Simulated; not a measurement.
How long does CCSD(T) take for C2H9BOSi?

C2H9BOSi (SMILES BC([SiH3])OC) has 14 atoms, and is taken here as neutral and with spin multiplicity 1. A run at the CCSD(T)/def2-TZVPP level (292 basis functions) took 4.9 min, on 4 threads of an Arm Neoverse V1. Every run below took under ten minutes.

Neighbour distances include: Si–C 1.98 Å, C–O 1.40 Å, B–C 1.51 Å, Si–H 1.48 to 1.49 Å. Single points, computed with an electronic-structure code. Each one ran with 4 threads of an Arm Neoverse V1.

Method     Basis                       Energy (hartree)  Correlation energy (hartree)  HOMO–LUMO gap (eV)  Dipole (D)  Wall time  Notes
PBE-D4     def2-TZVPP (292 functions)  −470.83482        –                             3.85                2.01        3.4 s      also forces
r²SCAN-D4  def2-TZVPP (292 functions)  −471.08735        –                             4.40                1.98        6.5 s      also forces
B3LYP-D4   def2-TZVPP (292 functions)  −471.27232        –                             5.68                1.96        6.5 s      also forces
PBE0-D4    def2-TZVPP (292 functions)  −470.88558        –                             6.10                –           3.9 s
ωB97X-V    def2-TZVPP (292 functions)  −471.12161        –                             10.53               –           11 s
B2PLYP     def2-TZVPP (292 functions)  −470.94006        –                             –                   –           7.5 s      9 frozen orbitals
MP2        def2-QZVPP (568 functions)  −470.37663        −0.87810                      –                   –           35 s       9 frozen orbitals
CCSD(T)    def2-TZVPP (292 functions)  −470.39406        −0.91321                      –                   –           4.9 min    9 frozen orbitals

On like hardware and at like settings, r²SCAN-D4/def2-TZVPP took about 1.9 times as long as PBE-D4/def2-TZVPP, and B3LYP-D4/def2-TZVPP about 1.9 times. No ratio to PBE-D4/def2-TZVPP is drawn for the other higher levels, since the runs differ in settings.

The CCSD(T)/def2-TZVPP run was launched with:
    dft run in.yaml --threads 4 --pin off --events-out ev --progress --plain --max-ram 10444MiB

Each time is the wall time of a single run on a shared host, where other jobs can slow it. The program was a development build of December 2026, and later builds may differ in speed. Unless noted, its times include a search for a lower state from other starts. The results hold for the settings shown, and need not be converged.
